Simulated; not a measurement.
# What PBE and MP2 cost for GeNH4Cl

GeNH4Cl has 7 atoms, and is taken here with a charge of −1 and with spin multiplicity 2. A run at the MP2/def2-TZVP level (140 basis functions) finished in 5.4 s, on 1 thread of an Arm Neoverse V2.

Neighbour distances: Ge–Cl 2.70 Å, Ge–N 1.91 Å, Ge–H 1.58 to 1.65 Å, N–H 1.02 Å. Single points, computed with an electronic-structure code. Settings: def2-TZVP (140 functions); unrestricted. Each one ran with 1 thread of an Arm Neoverse V2.
- PBE: 5.7 s; energy −2593.87451 hartree
- HF: 4.5 s; energy −2591.71044 hartree
- B3LYP: 8.1 s; energy −2594.51751 hartree
- MP2 (15 frozen orbitals): 5.4 s; energy −2592.36965 hartree, correlation energy −0.65918 hartree

No ratio to PBE is drawn for B3LYP or MP2, because of searches for a lower state.

The MP2 run was launched with `dft run in.yaml --threads 1 --pin off --max-ram 3480MiB --events-out events.jsonl --progress --plain --runs-dir runs`.

Each time is the wall time of a single run on a host shared with other jobs, which makes it rough. The times of the program are those of a development build of December 2026. Unless noted, its times include a search for a lower state from other starts. Results belong to these settings; their convergence is not shown here.
